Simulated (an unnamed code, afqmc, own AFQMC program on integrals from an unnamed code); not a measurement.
# How long does CCSD(T) take for ScClF?

ScClF has 3 atoms, and is taken here as neutral and with spin multiplicity 2. A run at the CCSD(T)/def2-QZVPP level (220 basis functions) needed 31 s in the unnamed code, on one NVIDIA H100 GPU and 1 thread of an AMD EPYC 7R13 (Zen 3).

Neighbour distances: Sc–Cl 2.28 Å, Sc–F 1.81 Å. Single points, computed with the unnamed code. Settings: unrestricted.

| Method | Basis | Energy (hartree) | Correlation energy (hartree) | Wall time | Hardware | Notes |
| --- | --- | --- | --- | --- | --- | --- |
| PBE | def2-TZVP (113 functions) | −1320.44047 | – | 16 s | 1 thread, AMD EPYC 7R13 (Zen 3) |  |
| r²SCAN | def2-TZVP (113 functions) | −1320.83952 | – | 37 s | 1 thread, AMD EPYC 7R13 (Zen 3) |  |
| B3LYP | def2-TZVP (113 functions) | −1320.97449 | – | 9.5 s | 1 thread, AMD EPYC 7R13 (Zen 3) |  |
| PBE0 | def2-TZVP (113 functions) | −1320.50325 | – | 13 s | 1 thread, AMD EPYC 7R13 (Zen 3) |  |
| ωB97M-V | def2-TZVP (113 functions) | −1320.84784 | – | 50 s | 1 thread, AMD EPYC 7R13 (Zen 3) |  |
| B2PLYP | def2-TZVP (113 functions) | −1320.52795 | – | 17 s | 1 thread, AMD EPYC 7R13 (Zen 3) | 15 frozen orbitals |
| CCSD(T) | def2-TZVPP (137 functions) | −1319.45231 | −0.53380 | 16 s | 1 × NVIDIA H100 + 1 thread, AMD EPYC 7R13 (Zen 3) | 15 frozen orbitals |
| CCSD(T) | def2-QZVPP (220 functions) | −1319.53007 | −0.58039 | 31 s | 1 × NVIDIA H100 + 1 thread, AMD EPYC 7R13 (Zen 3) | 15 frozen orbitals |
| CCSDT(Q) | def2-SVP (63 functions) | −1318.92246 | −0.39064 | 14 s | 1 × NVIDIA H100 + 1 thread, AMD EPYC 7R13 (Zen 3) | 15 frozen orbitals |

No ratio to PBE/def2-TZVP is drawn for the higher levels, because of different hardware or settings or searches for a lower state.

The geometry is the same as above. Single point, computed with afqmc (an in-house AFQMC program). Settings: def2-SVP (63 functions); unrestricted; 17 correlated electrons; integrals made beforehand. AFQMC/CISD (phaseless, with the CISD trial state; statistical error 0.15 millihartree) result: energy −1318.92174 hartree.

Neighbour distances at the start: Sc–Cl 2.22 Å, Sc–F 1.78 Å. Geometry optimisation, run with the unnamed code. Settings: def2-SVP (63 functions); unrestricted. PBE0 took 9.0 s on one NVIDIA H100 GPU and 1 thread of an AMD EPYC 7R13 (Zen 3). Result: energy −1320.12266 hartree, dipole 3.84 D.

The CCSD(T)/def2-QZVPP run was launched with `dft run in.yaml --threads 1 --pin off --events-out ev --progress --plain --max-ram 24576MiB --backend cuda --devices 0, --max-vram 18GiB`.

Times are wall-clock times, each measured once on a host shared with other jobs, which makes it rough. Other jobs may have used the GPU too. The times of the unnamed code are those of a development build of December 2026. Unless noted, its times include a search for a lower state from other starts. Results belong to these settings; their convergence is not shown here.
